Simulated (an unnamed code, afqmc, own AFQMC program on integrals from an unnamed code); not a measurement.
# The cost of calculations on Al2H2

Al2H2 has 4 atoms, and is taken here with a charge of +1 and with spin multiplicity 2.

Neighbour distances: Al–Al 2.63 Å, Al–H 1.62 to 1.89 Å. Single points, run with the unnamed code.

| Method | Basis | Energy (hartree) | Correlation energy (hartree) | Wall time | Hardware | Notes |
| --- | --- | --- | --- | --- | --- | --- |
| PBE | cc-pVDZ (46 functions) | −485.43016 | – | 1.4 s | 1 thread, AMD EPYC 7R13 (Zen 3) | unrestricted |
| B97M-V | cc-pVDZ (46 functions) | −485.59557 | – | 4.6 s | 1 thread, AMD EPYC 7R13 (Zen 3) | unrestricted |
| r²SCAN | cc-pVDZ (46 functions) | −485.64602 | – | 3.3 s | 1 thread, AMD EPYC 7R13 (Zen 3) | unrestricted |
| HF | cc-pVDZ (46 functions) | −484.68645 | – | 0.55 s | 1 thread, AMD EPYC 7R13 (Zen 3) | unrestricted |
| B3LYP | cc-pVDZ (46 functions) | −485.75199 | – | 1.5 s | 1 thread, AMD EPYC 7R13 (Zen 3) | unrestricted |
| PBE0 | cc-pVDZ (46 functions) | −485.47679 | – | 1.6 s | 1 thread, AMD EPYC 7R13 (Zen 3) | unrestricted |
| ωB97M-V | cc-pVDZ (46 functions) | −485.67004 | – | 6.0 s | 1 thread, AMD EPYC 7R13 (Zen 3) | unrestricted |
| B2PLYP | cc-pVDZ (46 functions) | −485.46542 | – | 1.8 s | 1 thread, AMD EPYC 7R13 (Zen 3) | 10 frozen orbitals; unrestricted |
| RPA@PBE | cc-pVDZ (46 functions) | −484.89826 | −0.23167 | 2.4 s | 1 thread, AMD EPYC 7R13 (Zen 3) | 10 frozen orbitals; unrestricted |
| CCSD(T) | cc-pVDZ (46 functions) | −484.81237 | −0.12591 | 2.3 s | 1 thread, AMD EPYC 7R13 (Zen 3) | 10 frozen orbitals; unrestricted |
| CCSD(T) | def2-QZVPP (200 functions) | −484.85863 | −0.14863 | 39 s | 1 × NVIDIA H100 + 2 threads, AMD EPYC 7R13 (Zen 3) | 10 frozen orbitals; unrestricted |
| CCSDT | 6-31G (30 functions) | −484.70895 | −0.08583 | 2.7 s | 1 thread, Arm Neoverse V1 | 10 frozen orbitals; unrestricted |
| CCSDT(Q) | cc-pVDZ (46 functions) | −484.81373 | −0.12727 | 11 s | 1 thread, AMD EPYC 7R13 (Zen 3) | 10 frozen orbitals; unrestricted |
| CCSDTQ | cc-pVDZ (46 functions) | −484.81376 | −0.12730 | 20 s | 1 × NVIDIA H100 + 2 threads, AMD EPYC 7R13 (Zen 3) | 10 frozen orbitals; unrestricted |
| full CI | 6-31G (30 functions) | −484.70905 | – | 27 s | 1 thread, Arm Neoverse V1 | 10 frozen orbitals; restricted open-shell |

No ratio to PBE/cc-pVDZ is drawn for the higher levels, because of different hardware or settings or searches for a lower state. CCSDTQ/cc-pVDZ lies 1.39 millihartree below CCSD(T)/cc-pVDZ. The T1 diagnostic reaches 0.046, so coupled cluster is less dependable here than usual.

The geometry is the same as above. Single point, computed with afqmc (an in-house AFQMC program). Settings: cc-pVTZ (96 functions); unrestricted; 7 correlated electrons; integrals made beforehand; AFQMC/CISD (phaseless, with the CISD trial state; statistical error 0.15 millihartree). Result: energy −484.84848 hartree.

A busy host probably lengthened the run of AFQMC/CISD.

The AFQMC/CISD/cc-pVTZ run was launched with `afqmc ham --method phaseless --trial cisd --walkers 800 --populations 20 --least-time 60 --time-step 0.005 --steps-per-block 50 --equilibration-blocks 28 --max-blocks 4000 --target-error 0.00016 --factor-cut 1e-05 --start spin_pure --seed 7374 --release-times 0.24,0.5,1,1.5 --release-step 0.02 --release-every 3 --taylor-order 6`.

Each time is the wall time of a single run on a shared host, where other jobs can slow it. Other jobs may have used the GPU too. The times of the unnamed code are those of a development build of December 2026. Unless noted, its times include a search for a lower state from other starts. Results belong to these settings; their convergence is not shown here.
